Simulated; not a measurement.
# The cost of calculations on IrOF2

IrOF2 (SMILES [O]=[Ir]([F])[F]) has 4 atoms, and is taken here as neutral and with spin multiplicity 2. A geometry optimisation at the B3LYP-D4/def2-TZVPP level (149 basis functions) needed 12 s, on 4 threads of an Intel Xeon Platinum 8488C (Sapphire Rapids). Every run below took under a minute.

Neighbour distances at the start: Ir–F 1.86 Å, Ir–O 1.69 Å. Geometry optimisations, run with an electronic-structure code. Settings: unrestricted; core potential.

| Method | Basis | Energy (hartree) | Dipole (D) | Wall time | Hardware |
| --- | --- | --- | --- | --- | --- |
| PBE-D4 | def2-SVP (74 functions) | −378.81767 | 0.07 | 26 s | 2 threads, Arm Neoverse N1 |
| r²SCAN-D4 | def2-TZVPP (149 functions) | −379.31727 | 0.15 | 17 s | 4 threads, Intel Xeon Platinum 8488C (Sapphire Rapids) |
| HF | def2-SVP (74 functions) | −376.87584 | 0.74 | 38 s | 2 threads, Arm Neoverse N1 |
| B3LYP-D4 | def2-TZVPP (149 functions) | −379.40852 | 0.30 | 12 s | 4 threads, Intel Xeon Platinum 8488C (Sapphire Rapids) |
| PBE0-D4 | def2-TZVPP (149 functions) | −379.08770 | 0.27 | 18 s | 4 threads, Intel Xeon Platinum 8259CL (Cascade Lake) |

No ratio to PBE-D4/def2-SVP is drawn for r²SCAN-D4/def2-TZVPP, B3LYP-D4/def2-TZVPP or PBE0-D4/def2-TZVPP, since the runs differ in hardware and settings.

The B3LYP-D4/def2-TZVPP run was launched with `dft run input.yaml --threads 4 --pin off --max-ram 10240MiB --backend cpu --events-out ev --progress --plain --runs-dir out`.

Each time is the wall time of a single run on a host shared with other jobs, which makes it rough. The times of the program are those of a development build of December 2026. Unless noted, its times include a search for a lower state from other starts. The results hold for the settings shown, and need not be converged.
